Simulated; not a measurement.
# WN2 at 11 levels of theory: results, times and hardware

WN2 has 3 atoms, and is taken here as neutral and with spin multiplicity 3, which need not be its ground state. A run at the CCSDT(Q)/def2-SVP level (60 basis functions) took 68 s, on one NVIDIA H100 GPU and 2 threads of an AMD EPYC 7R13 (Zen 3). Every run below took under five minutes.

Neighbour distances: W–N 1.89 Å, N–N 1.13 Å. Single points, computed with an electronic-structure code. Settings: def2-SVP (60 functions); core potential.

| Method | Energy (hartree) | Correlation energy (hartree) | Dipole (D) | Wall time | Hardware | Notes |
| --- | --- | --- | --- | --- | --- | --- |
| PBE | −176.28655 | – | – | 18 s | 1 thread, AMD EPYC 7R13 (Zen 3) | unrestricted |
| B97M-V | −176.32406 | – | – | 1.9 min | 1 thread, AMD EPYC 7R13 (Zen 3) | unrestricted |
| r²SCAN | −176.33771 | – | 2.93 | 61 s | 1 thread, AMD EPYC 7R13 (Zen 3) | unrestricted; also forces |
| HF | −175.08987 | – | – | 12 s | 1 thread, AMD EPYC 7R13 (Zen 3) | unrestricted |
| B3LYP | −176.38239 | – | – | 36 s | 1 thread, AMD EPYC 7R13 (Zen 3) | unrestricted |
| PBE0 | −176.22116 | – | 2.59 | 34 s | 1 thread, AMD EPYC 7R13 (Zen 3) | unrestricted; also forces |
| ωB97M-V | −176.22771 | – | 1.83 | 57 s | 1 thread, AMD EPYC 7R13 (Zen 3) | unrestricted; also forces |
| B2PLYP | −176.05190 | – | – | 36 s | 1 thread, AMD EPYC 7R13 (Zen 3) | 6 frozen orbitals; unrestricted |
| RPA@PBE | −175.71409 | −0.67894 | – | 16 s | 1 thread, AMD EPYC 7R13 (Zen 3) | 6 frozen orbitals; unrestricted |
| CCSD(T) | −175.53984 | −0.48067 | – | 1.8 min | 1 thread, AMD EPYC 7R13 (Zen 3) | 6 frozen orbitals; restricted open-shell; also forces |
| CCSDT(Q) | −175.54439 | −0.48521 | – | 68 s | 1 × NVIDIA H100 + 2 threads, AMD EPYC 7R13 (Zen 3) | 6 frozen orbitals; restricted open-shell |

No ratio to PBE is drawn for the higher levels, because of different hardware or settings or searches for a lower state. ⟨S²⟩ of the unrestricted determinant reaches 3.45, against 2.00 for a pure spin state. CCSDT(Q) lies 4.55 millihartree below CCSD(T). The T1 diagnostic reaches 0.094, so coupled cluster is less dependable here than usual.

The CCSDT(Q) run was launched with `dft run in.yaml --threads 2 --pin off --events-out ev --progress --plain --max-ram 16896MiB --backend cuda --devices 0, --max-vram 18GiB`.

Times are wall-clock times, each measured once on a shared host, where other jobs can slow it. Other jobs may have used the GPU too. The times of the program are those of a development build of December 2026. Unless noted, its times include a search for a lower state from other starts. The results hold for the settings shown, and need not be converged.
